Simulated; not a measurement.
# The cost of calculations on CH6GaNSn

CH6GaNSn has 10 atoms, and is taken here as neutral and with spin multiplicity 1. A run at the CCSD(T)/def2-SVP level (116 basis functions) finished in 11 s, on 2 threads of an Intel Xeon 6975P-C (Granite Rapids). Every run below took under a minute.

Neighbour distances include: Ga–Sn 2.94 Å, Sn–N 2.26 Å, Ga–N 2.16 Å, C–N 1.46 Å. Single points, run with an electronic-structure code. Settings: core potential. Each one ran with 2 threads of an Intel Xeon 6975P-C (Granite Rapids).
- MP2 (def2-TZVPP, 244 functions; 15 frozen orbitals): 5.7 s; energy −2233.38839 hartree, correlation energy −0.94561 hartree
- CCSD(T) (def2-SVP, 116 functions; 15 frozen orbitals): 11 s; energy −2232.77773 hartree, correlation energy −0.69901 hartree

No ratio is drawn from the two times, since the runs differ in settings.

The CCSD(T)/def2-SVP run was launched with `dft run input.yaml --threads 2 --pin off --max-ram 4350MiB --events-out events.jsonl --progress --plain --runs-dir runs`.

Times are wall-clock times, each measured once on a shared host, where other jobs can slow it. The program was a development build of December 2026, and later builds may differ in speed. Unless noted, its times include a search for a lower state from other starts. The results hold for the settings shown, and need not be converged.
